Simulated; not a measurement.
# C7H15AlO: results and run times by method

C7H15AlO has 24 atoms, and is taken here as neutral and with spin multiplicity 3, which need not be its ground state. A run at the PBE0-D4/def2-TZVP level (375 basis functions) took 2.1 min, on 4 threads of an Arm Neoverse V2. Every run below took under five minutes.

Neighbour distances: Al–C 2.00 to 2.11 Å, C–O 1.14 Å, C–C 1.53 to 1.54 Å, C–H 1.11 to 1.12 Å. Single points, run with an electronic-structure code. Settings: def2-TZVP (375 functions); unrestricted; no search from other starts. Hardware for each run: 4 threads of an Arm Neoverse V2.

| Method | Energy (hartree) | Wall time | Notes |
| --- | --- | --- | --- |
| PBE-D4 | −592.83836 | 35 s | started from an earlier run |
| r²SCAN-D4 | −593.19114 | 69 s | started from an earlier run |
| PBE0-D4 | −592.89073 | 2.1 min |  |

No ratio to PBE-D4 is drawn for r²SCAN-D4 or PBE0-D4, because of different settings or a start from an earlier run.

The PBE0-D4 run was launched with `dft run in.yaml --threads 4 --pin off --events-out ev --progress --plain --max-ram 6963MiB`.

Each time is the wall time of a single run on a host shared with other jobs, which makes it rough. The times of the program are those of a development build of December 2026. The results hold for the settings shown, and need not be converged.
